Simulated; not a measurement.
# InH2OCl3: results and run times by method

InH2OCl3 has 7 atoms, and is taken here with a charge of +1 and with spin multiplicity 2. A run at the CCSD(T)/def2-SVP level (104 basis functions) took 6.2 min, on 1 thread of an Arm Neoverse V2. Every run below took under ten minutes.

Neighbour distances: In–Cl 2.30 to 2.32 Å, In–O 2.30 Å, O–H 0.97 Å. Single points, computed with an electronic-structure code. Settings: def2-SVP (104 functions); unrestricted; core potential. Each one ran with 1 thread of an Arm Neoverse V2.

| Method | Energy (hartree) | Correlation energy (hartree) | Wall time | Notes |
| --- | --- | --- | --- | --- |
| BLYP | −1646.39131 | – | 61 s |  |
| PBE | −1645.81816 | – | 67 s |  |
| r²SCAN | −1646.40959 | – | 2.5 min |  |
| HF | −1643.04861 | – | 28 s |  |
| B3LYP | −1646.55635 | – | 1.7 min |  |
| PBE0 | −1645.91461 | – | 1.9 min |  |
| MP2 | −1643.69987 | −0.65127 | 39 s | 20 frozen orbitals |
| CCSD(T) | −1643.76781 | −0.71920 | 6.2 min | 20 frozen orbitals |

No ratio to PBE is drawn for the higher levels, because of different settings or searches for a lower state. MP2 gives 91 % of the correlation energy of CCSD(T).

The CCSD(T) run was launched with `dft run run.yaml --threads 1 --pin off --max-ram 2610MiB --events-out events.jsonl --progress --plain --runs-dir runs`.

Times are wall-clock times, each measured once on a host shared with other jobs, which makes it rough. The program was a development build of December 2026, and later builds may differ in speed. Unless noted, its times include a search for a lower state from other starts. The results hold for the settings shown, and need not be converged.
